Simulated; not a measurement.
What r²SCAN and CCSD(T) cost for C4H10O2

C4H10O2 (SMILES CC(C)C(O)O) has 16 atoms, and is taken here as neutral and with spin multiplicity 1. A run at the CCSD(T)/def2-SVP level (134 basis functions) took 44 s, on 2 threads of an Arm Neoverse V2. Every run below took under a minute.

Neighbour distances: C–O 1.41 Å, C–C 1.53 to 1.54 Å, O–H 0.98 Å, C–H 1.11 to 1.12 Å. Single points, run with an electronic-structure code. Each run used 2 threads of an Arm Neoverse V2.

Method   Basis                       Energy (hartree)  Correlation energy (hartree)  Wall time  Notes
MP2      def2-TZVPP (326 functions)  −308.33258        −1.18748                      14 s       6 frozen orbitals
CCSD(T)  def2-SVP (134 functions)    −307.83267        −1.04268                      44 s       6 frozen orbitals

No ratio is drawn from the two times, since the runs differ in settings.

Another geometry was used too. Neighbour distances: C–O 1.40 Å, C–C 1.53 to 1.54 Å, O–H 0.96 to 0.97 Å, C–H 1.09 to 1.10 Å. Single point, computed with an electronic-structure code. Settings: def2-SVP (134 functions); no search from other starts. r²SCAN-D4 took 2.8 s on 2 threads of an Arm Neoverse V2. Result: energy −308.49273 hartree.

The CCSD(T)/def2-SVP run was launched with:
    dft run input.yaml --threads 2 --pin off --max-ram 4350MiB --events-out events.jsonl --progress --plain --runs-dir runs

Each time is the wall time of a single run on a shared host, where other jobs can slow it. The program was a development build of December 2026, and later builds may differ in speed. Unless noted, its times include a search for a lower state from other starts. The results hold for the settings shown, and need not be converged.
